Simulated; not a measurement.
# How long does MP2 take for CrH8O4F2?

CrH8O4F2 has 15 atoms, and is taken here as neutral and with spin multiplicity 1. A run at the MP2/def2-TZVP level (279 basis functions) finished in 34 s, on 4 threads of an Intel Xeon 6975P-C (Granite Rapids), building on an earlier run.

Neighbour distances: Cr–F 1.97 Å, Cr–O 2.14 to 2.19 Å, O–H 0.97 to 1.00 Å. Single points, run with an electronic-structure code. Settings: no search from other starts. Hardware for each run: 4 threads of an Intel Xeon 6975P-C (Granite Rapids).

| Method | Basis | Energy (hartree) | Correlation energy (hartree) | HOMO–LUMO gap (eV) | Wall time | Notes |
| --- | --- | --- | --- | --- | --- | --- |
| PBE-D4 | def2-TZVP (279 functions) | −1549.44830 | – | – | 3.3 s | started from an earlier run |
| B97M-V | def2-TZVP (279 functions) | −1549.77122 | – | 1.09 | 8.0 s | started from an earlier run |
| r²SCAN-D4 | def2-TZVP (279 functions) | −1549.92749 | – | 0.48 | 4.2 s | started from an earlier run |
| HF | STO-3G (56 functions) | −1528.32415 | – | 14.70 | 0.45 s |  |
| LC-ωPBE | def2-TZVP (279 functions) | −1549.73117 | – | 8.97 | 9.0 s | started from an earlier run |
| PBE0-D4 | def2-TZVP (279 functions) | −1549.45598 | – | 3.83 | 11 s | started from an earlier run |
| MP2 | def2-TZVP (279 functions) | −1548.49947 | −1.91610 | – | 34 s | 11 frozen orbitals; started from an earlier run |

No ratio to PBE-D4/def2-TZVP is drawn for the higher levels, because of a start from an earlier run.

The MP2/def2-TZVP run was launched with `dft run in.yaml --threads 4 --pin off --events-out ev --progress --plain --max-ram 8704MiB`.

Times are wall-clock times, each measured once on a host shared with other jobs, which makes it rough. The program was a development build of December 2026, and later builds may differ in speed. Results belong to these settings; their convergence is not shown here.
